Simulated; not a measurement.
# C2H6B2 at 11 levels of theory: results, times and hardware

C2H6B2 (SMILES BBC=C) has 10 atoms, and is taken here as neutral and with spin multiplicity 1. A run at the CCSD(T)/def2-TZVPP level (208 basis functions) finished in 56 s, on 2 threads of an Arm Neoverse V1. Every run below took under a minute.

Neighbour distances include: C–C 1.34 Å, B–C 1.54 Å, B–B 1.64 Å, C–H 1.09 Å. Single points, computed with an electronic-structure code. Each run used 2 threads of an Arm Neoverse V1.

| Method | Basis | Energy (hartree) | Correlation energy (hartree) | HOMO–LUMO gap (eV) | Dipole (D) | Wall time | Notes |
| --- | --- | --- | --- | --- | --- | --- | --- |
| LDA | def2-TZVPP (208 functions) | −128.13541 | – | 3.70 | – | 1.2 s |  |
| BLYP-D4 | def2-TZVPP (208 functions) | −129.43079 | – | 3.99 | – | 2.4 s |  |
| B97M-V | def2-TZVPP (208 functions) | −129.51414 | – | 4.53 | – | 9.0 s |  |
| r²SCAN-D4 | def2-TZVPP (208 functions) | −129.39687 | – | 4.41 | 1.30 | 4.6 s | also forces |
| HSE06-D4 | def2-TZVPP (208 functions) | −129.30332 | – | 5.43 | – | 2.8 s |  |
| PBE0-D4 | def2-TZVPP (208 functions) | −129.31270 | – | 6.22 | – | 2.6 s |  |
| ωB97X-V | def2-TZVPP (208 functions) | −129.45133 | – | 10.91 | – | 8.0 s |  |
| B2PLYP | def2-TZVPP (208 functions) | −129.35646 | – | – | – | 4.8 s | 4 frozen orbitals |
| MP2 | def2-QZVPP (408 functions) | −129.13328 | −0.54976 | – | – | 22 s | 4 frozen orbitals |
| RPA@PBE | def2-TZVPP (208 functions) | −129.46888 | −0.92949 | – | – | 4.8 s | 4 frozen orbitals |
| CCSD(T) | def2-TZVPP (208 functions) | −129.16563 | −0.58809 | – | – | 56 s | 4 frozen orbitals |

At the same numerical settings on the same kind of machine, B2PLYP/def2-TZVPP took about 3.8 times as long as LDA/def2-TZVPP, RPA@PBE/def2-TZVPP about 3.8 times and CCSD(T)/def2-TZVPP about 44 times. No ratio to LDA/def2-TZVPP is drawn for r²SCAN-D4/def2-TZVPP or MP2/def2-QZVPP, since the runs differ in settings.

The CCSD(T)/def2-TZVPP run was launched with `dft run in.yaml --threads 2 --pin off --events-out ev --progress --plain --max-ram 4352MiB`.

Each time is the wall time of a single run on a shared host, where other jobs can slow it. The program was a development build of December 2026, and later builds may differ in speed. Unless noted, its times include a search for a lower state from other starts. Results belong to these settings; their convergence is not shown here.
